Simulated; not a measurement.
# What PBE and RPA@PBE cost for HfCl2

HfCl2 has 3 atoms, and is taken here as neutral and with spin multiplicity 5, which need not be its ground state. A run at the RPA@PBE/def2-SVP level (68 basis functions) needed 47 s, on 1 thread of an AMD EPYC 7R13 (Zen 3). Every run below took under five minutes.

Neighbour distances: Hf–Cl 2.36 Å. Single points, computed with an electronic-structure code. Settings: def2-SVP (68 functions); unrestricted; core potential. Each one ran with 1 thread of an AMD EPYC 7R13 (Zen 3).

| Method | Energy (hartree) | Correlation energy (hartree) | Wall time | Notes |
| --- | --- | --- | --- | --- |
| PBE | −967.64650 | – | 32 s |  |
| revPBE | −967.88704 | – | 36 s |  |
| r²SCAN | −967.96983 | – | 2.8 min | also forces |
| HF | −966.08736 | – | 16 s |  |
| B3LYP | −968.03703 | – | 23 s |  |
| PBE0 | −967.67686 | – | 12 s | also forces |
| ωB97M-V | −967.84482 | – | 4.3 min | also forces |
| B2PLYP | −967.51030 | – | 60 s | 14 frozen orbitals |
| RPA@PBE | −966.62951 | −0.59989 | 47 s | 14 frozen orbitals |

No ratio to PBE is drawn for the higher levels, because of different settings or searches for a lower state.

The RPA@PBE run was launched with `dft run in.yaml --threads 1 --pin off --events-out ev --progress --plain --max-ram 3968MiB --backend cpu`.

Times are wall-clock times, each measured once on a shared host, where other jobs can slow it. The program was a development build of December 2026, and later builds may differ in speed. Unless noted, its times include a search for a lower state from other starts. Results belong to these settings; their convergence is not shown here.
